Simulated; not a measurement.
# Timings for K2BiO15I5: PBE and r²SCAN

The system is a periodic cell of composition K2BiO15I5. A run at the r²SCAN level (46 atoms, 3×3×3 k mesh) needed 3.6 min, on 4 threads of an Arm Neoverse V2. Every run below took under ten minutes.

Starting cell: 46 atoms, space group Aem2, edges of 8.211, 12.306 and 12.306 Å, angles of 141.1°, 90° and 90°, 16.98 Å³ per atom. Relaxation of the atoms, computed with an electronic-structure code. Further output: populations and field gradients. Settings: plane waves to 420 eV with PAW; a 3×3×3 k mesh; no spin polarisation. PBE took 9.6 min on 4 threads of an Arm Neoverse V2. Result: gap 2.85 eV.

Cell: 46 atoms, space group Aem2, edges of 8.211, 12.306 and 12.306 Å, angles of 141.1°, 90° and 90°, 16.98 Å³ per atom. Single point with forces, stress, populations, fields on a grid and field gradients, run with an electronic-structure code. Settings: plane waves to 500 eV with PAW; a 3×3×3 k mesh; no spin polarisation. r²SCAN took 3.6 min on 4 threads of an Arm Neoverse V2. Result: gap 3.23 eV, pressure −2.5 GPa, largest force 1.034 eV/Å.

The forces show that the atoms are well away from equilibrium.

The r²SCAN run was launched with `dft run input.yaml --threads 4 --pin off --max-ram 8192MiB --backend cpu --events-out ev --progress --plain --runs-dir out`.

Each time is the wall time of a single run on a host shared with other jobs, which makes it rough. The program was a development build of December 2026, and later builds may differ in speed. Gaps are read on the k mesh, which can miss the band edges. The results hold for the settings shown, and need not be converged.
